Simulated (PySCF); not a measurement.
# What mPW1PW91 and PBE0 cost for Si4NH11S

Si4NH11S (SMILES [SiH3]S[SiH2]N([SiH3])[SiH3]) has 17 atoms, and is taken here as neutral and with spin multiplicity 1. A TDDFT calculation at the PBE0/def2-SVPD level (231 basis functions) needed 49 s in PySCF, on 1 thread of an Arm Neoverse V2.

Neighbour distances: Si–S 2.14 Å, Si–N 1.73 to 1.75 Å, Si–H 1.45 to 1.47 Å. TDDFT calculations with polarisability and fields on a grid, run with PySCF 2.14.0 (with in-house routines). Settings: density fitting. Hardware for each run: 1 thread of an Arm Neoverse V2.
- PBE0 (def2-SVPD, 231 functions; 6 singlets and 2 triplets): 49 s; lowest singlet excitation 5.67 eV, HOMO–LUMO gap 6.84 eV
- mPW1PW91 (6-31G, 96 functions; 3 singlets and 2 triplets): 17 s; lowest singlet excitation 5.75 eV, HOMO–LUMO gap 7.03 eV

No cost ratio is given, since the runs differ in settings.

Times are wall-clock times, each measured once on a host shared with other jobs, which makes it rough. The results hold for the settings shown, and need not be converged.
